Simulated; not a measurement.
# What LDA and CCSD(T) cost for C12H15ClTi

C12H15ClTi (SMILES C[C]12[CH]3[CH]4[CH]5[CH]1[TiH]45321678([Cl])[CH]2[CH]1[CH]6[C]7(C)[CH]28) has 29 atoms, and is taken here as neutral and with spin multiplicity 1. A run at the CCSD(T)/def2-TZVPP level (688 basis functions) needed 6.1 min, on one NVIDIA H100 GPU and 11 threads of an AMD EPYC 7R13 (Zen 3). Every run below took under ten minutes.

Neighbour distances include: Ti–Cl 2.31 Å, Ti–C 2.32 to 2.40 Å, C–C 1.41 to 1.49 Å, Ti–H 1.67 Å. Single points, run with an electronic-structure code. Hardware for each run: one NVIDIA H100 GPU and 11 threads of an AMD EPYC 7R13 (Zen 3).

| Method | Basis | Energy (hartree) | Correlation energy (hartree) | HOMO–LUMO gap (eV) | Dipole (D) | Wall time | Notes |
| --- | --- | --- | --- | --- | --- | --- | --- |
| LDA | def2-TZVPP (688 functions) | −1768.46981 | – | 2.56 | – | 3.6 s |  |
| revPBE-D4 | def2-TZVPP (688 functions) | −1776.05863 | – | 2.68 | – | 3.8 s |  |
| B97M-V | def2-TZVPP (688 functions) | −1775.99299 | – | 3.07 | – | 5.5 s |  |
| r²SCAN-D4 | def2-TZVPP (688 functions) | −1775.96520 | – | 2.97 | 3.03 | 4.7 s | also forces |
| CAM-B3LYP-D4 | def2-TZVPP (688 functions) | −1776.05890 | – | 7.09 | – | 5.5 s |  |
| HSE06-D4 | def2-TZVPP (688 functions) | −1775.34452 | – | 3.98 | – | 4.5 s |  |
| PBE0-D4 | def2-TZVPP (688 functions) | −1775.39042 | – | 4.75 | – | 3.6 s |  |
| B2PLYP | def2-TZVPP (688 functions) | −1775.56196 | – | – | – | 7.0 s | 22 frozen orbitals |
| MP2 | def2-QZVPP (1297 functions) | −1774.19577 | −2.86181 | – | – | 18 s | 22 frozen orbitals |
| RPA@PBE | def2-TZVPP (688 functions) | −1775.29933 | −4.17959 | – | – | 11 s | 22 frozen orbitals |
| CCSD(T) | def2-TZVPP (688 functions) | −1774.14423 | −2.85689 | – | – | 6.1 min | 22 frozen orbitals |

No ratio to LDA/def2-TZVPP is drawn for the higher levels, because of different settings or a GPU on a shared host.

The CCSD(T)/def2-TZVPP run was launched with `dft run in.yaml --threads 11 --pin off --events-out ev --progress --plain --max-ram 110592MiB --backend cuda --devices 0, --max-vram 75GiB`.

Each time is the wall time of a single run on a host shared with other jobs, which makes it rough. The times of the program are those of a development build of December 2026. Unless noted, its times include a search for a lower state from other starts. The results hold for the settings shown, and need not be converged.
